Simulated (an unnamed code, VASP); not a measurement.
# What r²SCAN cost for InAl7As8

The system is a periodic cell of composition InAl7As8. A run at the r²SCAN level (64 atoms, 1×1×1 shifted k mesh) finished in 10 s in the unnamed code, on one NVIDIA H100 GPU and 4 threads of an AMD EPYC 7R13 (Zen 3).

Cell: 64 atoms, edges of 11.445 Å, angles of 90°, 23.42 Å³ per atom. Single point with forces, populations and analysis of states, run with the unnamed code. Settings: plane waves to 500 eV with PAW; a 1×1×1 shifted k mesh; no spin polarisation; symmetry off. r²SCAN took 10 s on one NVIDIA H100 GPU and 4 threads of an AMD EPYC 7R13 (Zen 3). Result: gap 2.33 eV, largest force 0.063 eV/Å.

The cell is the same as above. Single point with forces and stress, run with VASP 6.6.1. Settings: plane waves to 520 eV with PAW (Al, As, In_d); a 1×1×1 shifted k mesh; no spin polarisation; symmetry off. PBEsol with 1 MPI rank on an AMD EPYC 7571. Result: gap 1.86 eV, pressure 0.2 GPa, largest force 0.080 eV/Å.

The r²SCAN run was launched with `dft run in.yaml --threads 4 --pin off --max-ram 42750MiB --runs-dir r --events-out ev --progress --plain --backend cuda --devices 0, --max-vram 37GiB`.

Times are wall-clock times, each measured once on a shared host, where other jobs can slow it. Other jobs may have used the GPU too. The times of the unnamed code are those of a development build of December 2026. Gaps are read on the k mesh, which can miss the band edges. The results hold for the settings shown, and need not be converged.
